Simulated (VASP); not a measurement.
# How long does r²SCAN take for CaTl2Si2?

The system is a crystal of composition CaTl2Si2. A run at the r²SCAN level (5 atoms, 4×4×4 k mesh) needed 99 s in VASP, with 1 MPI rank on an Intel Xeon 6975P-C (Granite Rapids). Every run below took under five minutes.

Cell: 5 atoms, space group I4/mmm, edges of 4.564, 4.564 and 6.505 Å, angles of 69.5°, 69.5° and 90°, 23.53 Å³ per atom. Single points with forces and stress, computed with VASP 6.6.1. Settings: plane waves to 520 eV with PAW (Ca_sv, Si, Tl_d); a 4×4×4 k mesh; no spin polarisation. Each run used 1 MPI rank on an Intel Xeon 6975P-C (Granite Rapids).

| Method | Gap (eV) | Pressure (GPa) | Largest force (eV/Å) | Wall time |
| --- | --- | --- | --- | --- |
| LDA | none | 2.0 | 1.649 | 49 s |
| r²SCAN | none | 5.3 | 1.848 | 99 s |

No ratio is drawn from the two times, since the runs differ in settings. The forces show that the atoms are well away from equilibrium. The time of r²SCAN includes a first step with PBE, which took 21 s.

Each step of the r²SCAN run was launched with `mpirun -np 1 vasp_std > vasp.out`.

Times are wall-clock times, each measured once on a shared host, where other jobs can slow it. The results hold for the settings shown, and need not be converged.
